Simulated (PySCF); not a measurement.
# How long does PBE0 take for C3H2NS?

C3H2NS (SMILES [c-]1cscn1) has 7 atoms, and is taken here with a charge of −1 and with spin multiplicity 1. A run at the PBE0-D3(BJ)/ma-def2-TZVP level (193 basis functions) needed 5.3 s in PySCF, on 1 thread of an Arm Neoverse V1. Every run below took under a minute.

Neighbour distances: C–S 1.74 to 1.79 Å, C–N 1.30 to 1.41 Å, C–C 1.37 Å, C–H 1.09 to 1.10 Å. Single points, run with PySCF 2.14.0 (with in-house routines). Settings: ma-def2-TZVP (193 functions); density fitting. Each one ran with 1 thread of an Arm Neoverse V1.

| Method | Energy (hartree) | HOMO–LUMO gap (eV) | Wall time |
| --- | --- | --- | --- |
| OPBE | −568.40725 | 1.94 | 15 s |
| B97-2 | −568.45889 | 3.32 | 5.4 s |
| PBE0-D3(BJ) | −568.16234 | 3.51 | 5.3 s |

On like hardware and at like settings, PBE0-D3(BJ) took about 0.35 times as long as OPBE. A ratio under one can come from fewer iterations or a quieter host. The highest filled level lies above zero in at least one run, where the extra charge is then held only by the finite basis.

Each time is the wall time of a single run on a shared host, where other jobs can slow it. The results hold for the settings shown, and need not be converged.
